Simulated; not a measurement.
# The cost of calculations on CH2LiSi

CH2LiSi (SMILES [LiH-][C]#[SiH]) has 5 atoms, and is taken here with a charge of −1 and with spin multiplicity 1. A run at the r²SCAN-D4/def2-SVPD level (72 basis functions) finished in 3.6 s, on 1 thread of an AMD EPYC (Zen 3). Every run below took under ten seconds.

Neighbour distances: Si–C 1.68 Å, Li–C 2.04 Å, Si–H 1.47 Å, Li–H 1.48 Å. Single points, run with an electronic-structure code. Hardware for each run: 1 thread of an AMD EPYC (Zen 3).

| Method | Basis | Energy (hartree) | Wall time | Notes |
| --- | --- | --- | --- | --- |
| r²SCAN-D4 | def2-SVPD (72 functions) | −335.99735 | 3.6 s | no search from other starts |
| HF | STO-3G (21 functions) | −331.15724 | 0.27 s |  |

No ratio is drawn from the two times, since the runs differ in settings.

The r²SCAN-D4/def2-SVPD run was launched with `dft run input.yaml --threads 1 --pin off --max-ram 2610MiB --events-out events.jsonl --progress --plain --runs-dir runs`.

Each time is the wall time of a single run on a shared host, where other jobs can slow it. The times of the program are those of a development build of December 2026. Unless noted, its times include a search for a lower state from other starts. The results hold for the settings shown, and need not be converged.
